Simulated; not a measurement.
# How long does CCSD(T) take for CH4AlBrGe?

CH4AlBrGe has 8 atoms, and is taken here as neutral and with spin multiplicity 1. A run at the CCSD(T)/def2-TZVPP level (225 basis functions) needed 53 s, on 4 threads of an AMD EPYC 9R45 (Zen 5). Every run below took under a minute.

Neighbour distances include: Al–Br 2.55 Å, Al–Ge 2.39 Å, C–Br 2.03 Å, Ge–C 2.03 Å. Single points, computed with an electronic-structure code. Each one ran with 4 threads of an AMD EPYC 9R45 (Zen 5).

| Method | Basis | Energy (hartree) | Correlation energy (hartree) | HOMO–LUMO gap (eV) | Dipole (D) | Wall time | Notes |
| --- | --- | --- | --- | --- | --- | --- | --- |
| BLYP-D4 | def2-TZVPP (225 functions) | −4934.14549 | – | 3.36 | – | 1.0 s |  |
| revPBE-D4 | def2-TZVPP (225 functions) | −4933.64758 | – | 3.40 | – | 1.0 s |  |
| B97M-V | def2-TZVPP (225 functions) | −4933.16930 | – | 3.86 | – | 3.8 s |  |
| r²SCAN-D4 | def2-TZVPP (225 functions) | −4934.00032 | – | 3.80 | 0.64 | 1.9 s | also forces |
| HSE06-D4 | def2-TZVPP (225 functions) | −4933.35259 | – | 4.50 | – | 1.9 s |  |
| LC-ωPBE | def2-TZVPP (225 functions) | −4933.32652 | – | 9.85 | – | 1.4 s |  |
| PBE0-D4 | def2-TZVPP (225 functions) | −4933.35630 | – | 5.27 | – | 1.6 s |  |
| PBE-QIDH | def2-TZVPP (225 functions) | −4932.61691 | – | – | – | 2.8 s | 24 frozen orbitals |
| MP2 | def2-QZVPP (425 functions) | −4931.33568 | −1.37886 | – | – | 10 s | 24 frozen orbitals |
| RPA@PBE | def2-TZVPP (225 functions) | −4931.03504 | −1.24842 | – | – | 2.0 s | 24 frozen orbitals |
| CCSD(T) | def2-TZVPP (225 functions) | −4930.69799 | −0.84082 | – | – | 53 s | 24 frozen orbitals |

On like hardware and at like settings, PBE-QIDH/def2-TZVPP took about 2.8 times as long as BLYP-D4/def2-TZVPP, RPA@PBE/def2-TZVPP about 2.0 times and CCSD(T)/def2-TZVPP about 53 times. No ratio to BLYP-D4/def2-TZVPP is drawn for r²SCAN-D4/def2-TZVPP or MP2/def2-QZVPP, since the runs differ in settings.

The CCSD(T)/def2-TZVPP run was launched with `dft run in.yaml --threads 4 --pin off --events-out ev --progress --plain --max-ram 10444MiB`.

Each time is the wall time of a single run on a host shared with other jobs, which makes it rough. The times of the program are those of a development build of December 2026. Unless noted, its times include a search for a lower state from other starts. Results belong to these settings; their convergence is not shown here.
